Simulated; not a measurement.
# Timings for Ge18H24: PBE and PBE0

Ge18H24 has 42 atoms, and is taken here as neutral and with spin multiplicity 3, which need not be its ground state. A run at the PBE0-D4/def2-TZVP level (1008 basis functions) needed 40 s, on one NVIDIA H100 GPU and 11 threads of an AMD EPYC 7R13 (Zen 3).

Neighbour distances: Ge–Ge 2.45 to 2.47 Å, Ge–H 1.56 Å. Single points, run with an electronic-structure code. Settings: def2-TZVP (1008 functions); unrestricted; no search from other starts; density fitting. Each one ran with one NVIDIA H100 GPU and 11 threads of an AMD EPYC 7R13 (Zen 3).

| Method | Energy (hartree) | Wall time | Notes |
| --- | --- | --- | --- |
| PBE-D4 | −37395.19767 | 23 s | started from an earlier run |
| PBE0-D4 | −37396.17106 | 40 s |  |

No ratio is drawn from the two times, since the runs differ in settings.

The PBE0-D4 run was launched with `dft run in.yaml --threads 11 --pin off --events-out ev --progress --plain --max-ram 174080MiB --backend cuda --devices 0, --max-vram 75GiB`.

Each time is the wall time of a single run on a shared host, where other jobs can slow it. The program was a development build of December 2026, and later builds may differ in speed. Results belong to these settings; their convergence is not shown here.
